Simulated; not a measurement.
# C4H3FOS at 3 levels of theory: results, times and hardware

C4H3FOS (SMILES O=C1C=CSC1F) has 10 atoms, and is taken here as neutral and with spin multiplicity 1. A run at the CCSD(T)/def2-SVP level (117 basis functions) finished in 22 s, on 2 threads of an Arm Neoverse V1. Every run below took under a minute.

Neighbour distances include: C–S 1.76 to 1.84 Å, C–F 1.36 Å, C–O 1.21 Å, C–C 1.35 to 1.56 Å. Single points, computed with an electronic-structure code. Each one ran with 2 threads of an Arm Neoverse V1.

| Method | Basis | Energy (hartree) | Correlation energy (hartree) | Wall time | Notes |
| --- | --- | --- | --- | --- | --- |
| MP2 | def2-TZVPP (270 functions) | −726.42694 | −1.26840 | 11 s | 11 frozen orbitals |
| CCSD(T) | def2-SVP (117 functions) | −725.70703 | −1.08144 | 22 s | 11 frozen orbitals |

No cost ratio is given, since the runs differ in settings.

Another geometry was used too. Neighbour distances include: C–S 1.72 to 1.83 Å, C–F 1.36 Å, C–O 1.20 Å, C–C 1.34 to 1.56 Å. Single point, computed with an electronic-structure code. Settings: def2-SVP (117 functions); no search from other starts. r²SCAN-D4 took 2.6 s on 2 threads of an Arm Neoverse V1. Result: energy −726.88941 hartree.

The CCSD(T)/def2-SVP run was launched with `dft run input.yaml --threads 2 --pin off --max-ram 4350MiB --events-out events.jsonl --progress --plain --runs-dir runs`.

Times are wall-clock times, each measured once on a host shared with other jobs, which makes it rough. The program was a development build of December 2026, and later builds may differ in speed. Unless noted, its times include a search for a lower state from other starts. The results hold for the settings shown, and need not be converged.
